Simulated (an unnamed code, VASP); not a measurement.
What PBE and HSE06 cost for TiMoB2

The system is a crystal of composition TiMoB2. A run at the HSE06 level (4 atoms, 6×6×6 k mesh) needed 2.1 min in the unnamed code, on one NVIDIA H100 GPU and 2 threads of an AMD EPYC 7R13 (Zen 3).

Cell: 4 atoms, space group Amm2, edges of 3.076, 4.502 and 4.502 Å, angles of 41.2°, 90° and 90°, 10.28 Å³ per atom. Single points with forces and stress, run with the unnamed code. Settings: no spin polarisation.

Method  Basis        k mesh  Gap (eV)  Pressure (GPa)  Largest force (eV/Å)  Wall time  Hardware                                            Notes
PBE     PAW, 420 eV  6×6×6   none      1.5             0.088                 3.3 s      1 thread, Intel Xeon Platinum 8375C (Ice Lake)
r²SCAN  PAW, 500 eV  9×9×9   none      −0.6            0.029                 27 s       2 threads, Arm Neoverse V1                          also bands on a path
HSE06   PAW, 420 eV  6×6×6   none      −4.4            0.019                 2.1 min    1 × NVIDIA H100 + 2 threads, AMD EPYC 7R13 (Zen 3)  also bands on a path and fields on a grid
PBE0    PAW, 420 eV  6×6×6   none      −4.6            0.028                 40 s       1 × NVIDIA H100 + 2 threads, AMD EPYC 7R13 (Zen 3)

No ratio to PBE is drawn for r²SCAN, HSE06 or PBE0, since the runs differ in hardware and settings.

The cell is the same as above. Single points with forces and stress, computed with VASP 6.6.1. Settings: a 5×5×5 k mesh; no spin polarisation.

Method  Basis                          Gap (eV)  Pressure (GPa)  Largest force (eV/Å)  Hardware                                                 Notes
PBEsol  PAW (B, Mo_sv, Ti_sv), 520 eV  none      −4.5            0.095                 1 MPI rank, AMD EPYC 9R14 (Zen 4)                        also fields on a grid
r²SCAN  PAW (B, Mo_sv, Ti_sv), 520 eV  none      0.3             0.112                 1 MPI rank, AMD EPYC 9R14 (Zen 4)                        also fields on a grid
HSE06   PAW (B, Mo_sv, Ti_sv), 420 eV  none      −4.6            0.090                 1 MPI rank, Intel Xeon Platinum 8488C (Sapphire Rapids)

Each step of the HSE06 (VASP) run was launched with:
    mpirun -np 1 vasp_std > vasp.out

Times are wall-clock times, each measured once on a shared host, where other jobs can slow it. Other jobs may have used the GPU too. The times of the unnamed code are those of a development build of December 2026. Results belong to these settings; their convergence is not shown here.
